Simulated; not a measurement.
Timings for AlGeH2: PBE, CCSDT(Q) and more

AlGeH2 has 4 atoms, and is taken here with a charge of +1 and with spin multiplicity 1. A run at the CCSDT(Q)/cc-pVDZ level (55 basis functions) took 10 s, on 1 thread of an Arm Neoverse V1. Every run below took under a minute.

Neighbour distances: Al–Ge 2.35 Å, Ge–H 1.73 Å, Al–H 1.60 Å. Single points, computed with an electronic-structure code. Settings: cc-pVDZ (55 functions). Each run used 1 thread of an Arm Neoverse V1.

Method     Energy (hartree)  Correlation energy (hartree)  Wall time  Notes
LDA        −2316.02202       –                             3.3 s      unrestricted
PBE        −2319.80737       –                             7.5 s      unrestricted
r²SCAN     −2320.21440       –                             19 s       unrestricted; also forces
HF         −2318.10624       –                             2.0 s      unrestricted
B3LYP      −2320.33326       –                             3.4 s      unrestricted
CAM-B3LYP  −2320.37848       –                             4.7 s      unrestricted
ωB97M-V    −2320.12844       –                             18 s       unrestricted; also forces
B2PLYP     −2319.72367       –                             17 s       19 frozen orbitals; unrestricted
RPA@PBE    −2318.34215       −0.26380                      13 s       19 frozen orbitals; unrestricted
CCSD(T)    −2318.26225       −0.15858                      1.9 s      19 frozen orbitals; also forces
CCSDT(Q)   −2318.26361       −0.15994                      10 s       19 frozen orbitals; unrestricted; no search from other starts

No ratio to PBE is drawn for the higher levels, because of different settings or searches for a lower state. ⟨S²⟩ of the unrestricted determinant reaches 0.43, against 0.00 for a pure spin state.

The CCSDT(Q) run was launched with:
    dft run in.yaml --threads 1 --pin off --events-out ev --progress --plain --max-ram 2393MiB

Times are wall-clock times, each measured once on a shared host, where other jobs can slow it. The times of the program are those of a development build of December 2026. Unless noted, its times include a search for a lower state from other starts. Results belong to these settings; their convergence is not shown here.
